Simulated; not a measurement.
# The cost of calculations on CH5Si2

CH5Si2 has 8 atoms, and is taken here with a charge of +1 and with spin multiplicity 1. A run at the CCSD(T)/def2-TZVPP level (185 basis functions) took 25 s, on 2 threads of an Intel Xeon Platinum 8488C (Sapphire Rapids).

Neighbour distances: Si–Si 2.44 Å, Si–C 1.68 to 1.82 Å, Si–H 1.47 to 1.60 Å, C–H 1.08 Å. Single points, computed with an electronic-structure code. Settings: def2-TZVPP (185 functions). Hardware for each run: 2 threads of an Intel Xeon Platinum 8488C (Sapphire Rapids).

| Method | Energy (hartree) | Correlation energy (hartree) | HOMO–LUMO gap (eV) | Wall time | Notes |
| --- | --- | --- | --- | --- | --- |
| PBE-D4 | −619.40974 | – | – | 1.4 s |  |
| r²SCAN-D4 | −619.68350 | – | – | 2.3 s |  |
| B3LYP-D4 | −619.81427 | – | – | 1.7 s |  |
| PBE0-D4 | −619.46981 | – | 5.42 | 1.6 s |  |
| ωB97M-V | −619.69246 | – | – | 5.5 s |  |
| CCSD(T) | −618.77712 | −0.44810 | – | 25 s | 11 frozen orbitals |

With matching settings and hardware, r²SCAN-D4 took about 1.7 times as long as PBE-D4, ωB97M-V about 4.1 times and CCSD(T) about 18 times.

The CCSD(T) run was launched with `dft run in.yaml --threads 2 --pin off --events-out ev --progress --plain --max-ram 4352MiB`.

Each time is the wall time of a single run on a host shared with other jobs, which makes it rough. The program was a development build of December 2026, and later builds may differ in speed. Unless noted, its times include a search for a lower state from other starts. Results belong to these settings; their convergence is not shown here.
